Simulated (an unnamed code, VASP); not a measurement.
# CsCaBr3: PBEsol and r²SCAN

The system is a periodic cell of composition CsCaBr3. A relaxation of cell and atoms at the r²SCAN+rVV10 level (10 atoms, 4×4×4 k mesh) needed 54 s in the unnamed code, on 4 threads of an AMD EPYC 9R45 (Zen 5).

Starting cell: 10 atoms, edges of 7.915 Å, angles of 60.8°, 35.68 Å³ per atom. Relaxation of cell and atoms, computed with the unnamed code. Settings: plane waves to 500 eV with PAW; a 4×4×4 k mesh; no spin polarisation. r²SCAN+rVV10 took 54 s on 4 threads of an AMD EPYC 9R45 (Zen 5). Result: relaxed volume 36.05 Å³/atom, gap 5.23 eV.

The cell is the same as at the start above. Single point with forces and stress, computed with VASP 6.6.1. Settings: plane waves to 500 eV with PAW (Br, Ca_sv, Cs_sv); a 4×4×4 k mesh; no spin polarisation; PBEsol with 1 MPI rank on an AMD EPYC (Zen 5). Result: gap 4.49 eV, pressure 0.1 GPa.

The r²SCAN+rVV10 run was launched with `dft run input.yaml --threads 4 --pin off --max-ram 4608MiB --backend cpu --events-out ev --progress --plain --runs-dir out`.

Each time is the wall time of a single run on a host shared with other jobs, which makes it rough. The times of the unnamed code are those of a development build of December 2026. Gaps are read on the k mesh, which can miss the band edges. Results belong to these settings; their convergence is not shown here.
